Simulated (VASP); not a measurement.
# Timings for CeOs2Ga2: LDA and r²SCAN

The system is a crystal of composition CeOs2Ga2. A run at the r²SCAN level (5 atoms, 6×6×6 k mesh) finished in 8.3 min in VASP, with 1 MPI rank on an Intel Xeon Platinum 8488C (Sapphire Rapids).

Cell: 5 atoms, space group I4/mmm, edges of 4.303, 4.303 and 5.929 Å, angles of 68.7°, 68.7° and 90°, 18.84 Å³ per atom. Single points with forces, stress and populations, computed with VASP 6.6.1.
- LDA (plane waves to 600 eV with PAW (Ce, Ga_d, Os); 5×5×5 mesh; noncollinear spin; symmetry off): 71 min with 1 MPI rank on an Intel Xeon (Emerald Rapids); no gap, pressure −11.5 GPa, largest force 0.170 eV/Å
- r²SCAN (plane waves to 520 eV with PAW (Ce, Ga_d, Os); 6×6×6 mesh; no spin polarisation): 8.3 min with 1 MPI rank on an Intel Xeon Platinum 8488C (Sapphire Rapids); no gap, pressure −6.2 GPa, largest force 0.155 eV/Å

No ratio is drawn from the two times, since the runs differ in hardware and settings. The time of r²SCAN includes a first step with PBE, which took 1.7 min.

Each step of the r²SCAN run was launched with `mpirun -np 1 vasp_std > vasp.out`.

Each time is the wall time of a single run on a host shared with other jobs, which makes it rough. Some runs may not have reached the lowest state. Results belong to these settings; their convergence is not shown here.
